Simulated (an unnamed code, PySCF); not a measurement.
What CCSD(T) cost for C6H15N

C6H15N (SMILES CNC(C)C(C)C) has 22 atoms, and is taken here as neutral and with spin multiplicity 1. A run at the CCSD(T)/def2-SVP level (173 basis functions) finished in 40 s in the unnamed code, on 2 threads of an Intel Xeon 6975P-C (Granite Rapids).

Neighbour distances: C–N 1.45 to 1.46 Å, C–C 1.53 to 1.54 Å, N–H 1.02 Å, C–H 1.09 to 1.10 Å. NMR calculations with field gradients, computed with PySCF 2.14.0 (with in-house routines). Settings: density fitting. Hardware for each run: 1 thread of an AMD EPYC 7B13 (Zen 3).

Method  Basis                     Mean C shielding (ppm)  Mean H shielding (ppm)  HOMO–LUMO gap (eV)  Notes
OLYP    pcSseg-1 (194 functions)  149.2                   30.37                   5.47                continuum solvent, water
B3LYP   IGLO-II (244 functions)   148.3                   30.93                   7.09
PBE0    pcSseg-1 (194 functions)  152.6                   30.45                   7.68

No ratio to OLYP/pcSseg-1 is drawn for B3LYP/IGLO-II or PBE0/pcSseg-1, since the runs differ in settings.

Another geometry was used too. Neighbour distances: C–N 1.45 to 1.46 Å, C–C 1.53 to 1.55 Å, N–H 1.02 Å, C–H 1.10 to 1.12 Å. Single points, run with the unnamed code. Hardware for each run: 2 threads of an Intel Xeon 6975P-C (Granite Rapids).

Method   Basis                       Energy (hartree)  Correlation energy (hartree)  Wall time  Notes
MP2      def2-TZVPP (427 functions)  −291.76999        −1.28251                      17 s       7 frozen orbitals
CCSD(T)  def2-SVP (173 functions)    −291.34749        −1.17516                      40 s       7 frozen orbitals

No cost ratio is given, since the runs differ in settings.

Neighbour distances: C–N 1.45 to 1.46 Å, C–C 1.53 to 1.54 Å, N–H 1.02 Å, C–H 1.09 to 1.10 Å. Single point, computed with the unnamed code. Settings: def2-SVP (173 functions); no search from other starts. r²SCAN-D4 took 2.4 s on 2 threads of an Intel Xeon 6975P-C (Granite Rapids). Result: energy −292.01808 hartree.

The CCSD(T)/def2-SVP run was launched with:
    dft run input.yaml --threads 2 --pin off --max-ram 5220MiB --events-out events.jsonl --progress --plain --runs-dir runs

Each time is the wall time of a single run on a shared host, where other jobs can slow it. The times of the unnamed code are those of a development build of December 2026. Unless noted, its times include a search for a lower state from other starts. The results hold for the settings shown, and need not be converged.
